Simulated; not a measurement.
# How long does MP2 take for CH4Cl3GaO?

CH4Cl3GaO has 10 atoms, and is taken here with a charge of −1 and with spin multiplicity 2. A run at the MP2/ANO-RCC-VTZP level (261 basis functions) took 46 s, on 4 threads of an Arm Neoverse V1. Every run below took under five minutes.

Neighbour distances include: Ga–Cl 2.14 to 2.15 Å, Ga–O 2.04 Å, C–O 1.44 Å, O–H 0.96 Å. Single points with forces, computed with an electronic-structure code. Settings: unrestricted. Hardware for each run: 4 threads of an Arm Neoverse V1.

| Method | Basis | Energy (hartree) | Correlation energy (hartree) | Wall time | Notes |
| --- | --- | --- | --- | --- | --- |
| r²SCAN | def2-TZVPP (292 functions) | −3421.28838 | – | 76 s |  |
| MP2 | ANO-RCC-VTZP (261 functions) | −3441.84126 | −1.48612 | 46 s | 26 frozen orbitals; density fitting |

No cost ratio is given, since the runs differ in settings.

The MP2/ANO-RCC-VTZP run was launched with `dft run in.yaml --threads 4 --pin off --events-out ev --progress --plain --max-ram 11315MiB`.

Times are wall-clock times, each measured once on a host shared with other jobs, which makes it rough. The program was a development build of December 2026, and later builds may differ in speed. Unless noted, its times include a search for a lower state from other starts. Results belong to these settings; their convergence is not shown here.
